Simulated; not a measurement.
# How long does r²SCAN take for TiCl2F?

The system is a crystal of composition TiCl2F. A run at the r²SCAN level (8 atoms, 8×8×6 k mesh) finished in 5.1 min, on 1 thread of an Intel Xeon 6975P-C (Granite Rapids). Every run below took under ten minutes.

Cell: 8 atoms, space group C2/m, edges of 5.671, 5.671 and 7.121 Å, angles of 97.9°, 97.9° and 116.7°, 24.67 Å³ per atom. Single points with forces, stress and populations, computed with an electronic-structure code. Settings: spin-polarised. Hardware for each run: 1 thread of an Intel Xeon 6975P-C (Granite Rapids).

| Method | Basis | k mesh | Gap (eV) | Pressure (GPa) | Largest force (eV/Å) | Net moment (μB) | Wall time |
| --- | --- | --- | --- | --- | --- | --- | --- |
| PBE | PAW, 420 eV | 4×4×4 | 0.17 | 0.1 | 0.046 | 2.00 | 18 s |
| r²SCAN | PAW, 500 eV | 8×8×6 | 0.22 | −0.5 | 0.598 | 2.00 | 5.1 min |

No ratio is drawn from the two times, since the runs differ in settings.

The r²SCAN run was launched with `dft run input.yaml --threads 1 --pin off --max-ram 2560MiB --backend cpu --events-out ev --progress --plain --runs-dir out`.

Each time is the wall time of a single run on a host shared with other jobs, which makes it rough. The program was a development build of December 2026, and later builds may differ in speed. With spin, its times can include a search for a lower state. Gaps are read on the k mesh, which can miss the band edges. Some runs may not have reached the lowest state. The results hold for the settings shown, and need not be converged.
